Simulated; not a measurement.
# How long does CCSD(T) take for Si2PH5F?

Si2PH5F (SMILES F[SiH]([SiH3])[PH]) has 9 atoms, and is taken here as neutral and with spin multiplicity 2. A run at the CCSD(T)/def2-SVP level (93 basis functions) finished in 7.5 s, on 2 threads of an Intel Xeon 6975P-C (Granite Rapids).

Neighbour distances include: Si–P 2.25 Å, Si–Si 2.35 Å, Si–F 1.64 Å, P–H 1.43 Å. Single points, run with an electronic-structure code. Settings: unrestricted. Each one ran with 2 threads of an Intel Xeon 6975P-C (Granite Rapids).
- MP2 (def2-TZVPP, 227 functions; 16 frozen orbitals): 4.8 s; energy −1021.69688 hartree, correlation energy −0.62350 hartree
- CCSD(T) (def2-SVP, 93 functions; 16 frozen orbitals): 7.5 s; energy −1021.16447 hartree, correlation energy −0.54999 hartree

No cost ratio is given, since the runs differ in settings.

Another geometry was used too. Neighbour distances include: Si–P 2.22 Å, Si–Si 2.33 Å, Si–F 1.63 Å, P–H 1.39 Å. Single point, computed with an electronic-structure code. Settings: def2-SVP (93 functions); unrestricted; no search from other starts. r²SCAN-D4 took 2.8 s on 2 threads of an Intel Xeon 6975P-C (Granite Rapids). Result: energy −1022.70896 hartree.

The CCSD(T)/def2-SVP run was launched with `dft run input.yaml --threads 2 --pin off --max-ram 4350MiB --events-out events.jsonl --progress --plain --runs-dir runs`.

Each time is the wall time of a single run on a host shared with other jobs, which makes it rough. The program was a development build of December 2026, and later builds may differ in speed. Unless noted, its times include a search for a lower state from other starts. Results belong to these settings; their convergence is not shown here.
